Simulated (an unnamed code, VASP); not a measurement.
# Cu2GeCl4 at 2 levels of theory: results, times and hardware

The system is a crystal of composition Cu2GeCl4. A relaxation of cell and atoms at the r²SCAN+rVV10 level (7 atoms, 6×6×6 k mesh) needed 3.1 min in the unnamed code, on 4 threads of an Arm Neoverse V1.

Starting cell: 7 atoms, space group I-4, edges of 6.514 Å, angles of 128.9°, 128.9° and 75.1°, 23.27 Å³ per atom. Relaxation of cell and atoms, computed with the unnamed code. Settings: plane waves to 500 eV with PAW; a 6×6×6 k mesh; no spin polarisation. r²SCAN+rVV10 took 3.1 min on 4 threads of an Arm Neoverse V1. Result: relaxed volume 22.90 Å³/atom, gap 1.63 eV.

The cell is the same as at the start above. Single point with forces and stress, run with VASP 6.6.1. Settings: plane waves to 600 eV with PAW (Cl, Cu, Ge_d); a 6×6×6 k mesh; no spin polarisation; PBEsol. Result: gap 1.48 eV, pressure 0.2 GPa, largest force 0.025 eV/Å.

The r²SCAN+rVV10 run was launched with `dft run input.yaml --threads 4 --pin off --max-ram 4608MiB --backend cpu --events-out ev --progress --plain --runs-dir out`.

Each time is the wall time of a single run on a shared host, where other jobs can slow it. The unnamed code was a development build of December 2026, and later builds may differ in speed. Gaps are read on the k mesh, which can miss the band edges. Results belong to these settings; their convergence is not shown here.
